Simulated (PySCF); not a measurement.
# How long does B3LYP take for C10H19NSi?

C10H19NSi (SMILES C=C[Si](C=C)(C=C)NC(C)(C)C) has 31 atoms, and is taken here as neutral and with spin multiplicity 1. An NMR calculation at the B3LYP/pcSseg-1 level (306 basis functions) finished in 41 s in PySCF, on 2 threads of an Intel Xeon 6975P-C (Granite Rapids).

Neighbour distances include: Si–N 1.74 Å, Si–C 1.88 Å, C–N 1.46 Å, C–C 1.34 to 1.53 Å. NMR calculations, run with PySCF 2.14.0 (with in-house routines). Settings: pcSseg-1 (306 functions); density fitting. Each one ran with 2 threads of an Intel Xeon 6975P-C (Granite Rapids).
- B3LYP: 41 s; mean C shielding 76.8 ppm, mean H shielding 27.91 ppm, HOMO–LUMO gap 5.46 eV
- PBE0 (also field gradients and fields on a grid): 58 s; mean C shielding 82.3 ppm, mean H shielding 27.73 ppm, HOMO–LUMO gap 5.87 eV

No cost ratio is given, since the runs differ in settings.

Times are wall-clock times, each measured once on a host shared with other jobs, which makes it rough. Results belong to these settings; their convergence is not shown here.
